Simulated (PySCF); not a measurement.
# How long does B3LYP take for C3H5SSi?

C3H5SSi (SMILES [C-]#CCS[SiH3]) has 10 atoms, and is taken here with a charge of −1 and with spin multiplicity 1. An NMR calculation at the B3LYP/pcSseg-2 level (264 basis functions) took 50 s in PySCF, on 1 thread of an Arm Neoverse N1. Every run below took under a minute.

Neighbour distances include: Si–S 2.15 Å, C–S 1.87 Å, C–C 1.25 to 1.45 Å, Si–H 1.49 to 1.53 Å. NMR calculations, computed with PySCF 2.14.0 (with in-house routines). Settings: density fitting. Each one ran with 1 thread of an Arm Neoverse N1.
- B3LYP (pcSseg-2, 264 functions): 50 s; mean C shielding 68.9 ppm, mean H shielding 27.09 ppm, HOMO–LUMO gap 5.03 eV
- PBE0 (pcSseg-1, 124 functions; continuum solvent, water): 14 s; mean C shielding 82.4 ppm, mean H shielding 27.19 ppm, HOMO–LUMO gap 6.48 eV

No cost ratio is given, since the runs differ in settings.

Times are wall-clock times, each measured once on a host shared with other jobs, which makes it rough. The results hold for the settings shown, and need not be converged.
